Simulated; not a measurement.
# How long does CCSD(T) take for N2O?

N2O has 3 atoms, and is taken here with a charge of −1 and with spin multiplicity 2. A run at the CCSD(T)/def2-TZVPP level (93 basis functions) finished in 9.6 s, on 1 thread of an Arm Neoverse V2. Every run below took under ten seconds.

Neighbour distances: N–O 1.29 Å, N–N 1.20 Å. Single points, computed with an electronic-structure code. Settings: def2-TZVPP (93 functions); unrestricted. Hardware for each run: 1 thread of an Arm Neoverse V2.

| Method | Energy (hartree) | Correlation energy (hartree) | Wall time | Notes |
| --- | --- | --- | --- | --- |
| BLYP | −184.71997 | – | 1.4 s |  |
| PBE | −184.55008 | – | 1.3 s |  |
| r²SCAN | −184.64238 | – | 2.9 s |  |
| HF | −183.73382 | – | 1.6 s |  |
| B3LYP | −184.73334 | – | 1.5 s |  |
| PBE0-D4 | −184.52945 | – | 1.6 s |  |
| ωB97M-V | −184.67910 | – | 6.0 s |  |
| B2PLYP | −184.60626 | – | 3.3 s | 3 frozen orbitals |
| MP2 | −184.34701 | −0.61318 | 1.6 s | 3 frozen orbitals |
| RPA@PBE | −184.63996 | −0.95355 | 1.9 s | 3 frozen orbitals |
| CCSD(T) | −184.38871 | −0.65488 | 9.6 s | 3 frozen orbitals |

No ratio to PBE is drawn for the higher levels, because of different settings or searches for a lower state. MP2 gives 94 % of the correlation energy of CCSD(T). The T1 diagnostic reaches 0.045, so coupled cluster is less dependable here than usual.

The CCSD(T) run was launched with `dft run input.yaml --threads 1 --pin off --max-ram 3480MiB --events-out events.jsonl --progress --plain --runs-dir runs`.

Times are wall-clock times, each measured once on a shared host, where other jobs can slow it. The program was a development build of December 2026, and later builds may differ in speed. Unless noted, its times include a search for a lower state from other starts. The results hold for the settings shown, and need not be converged.
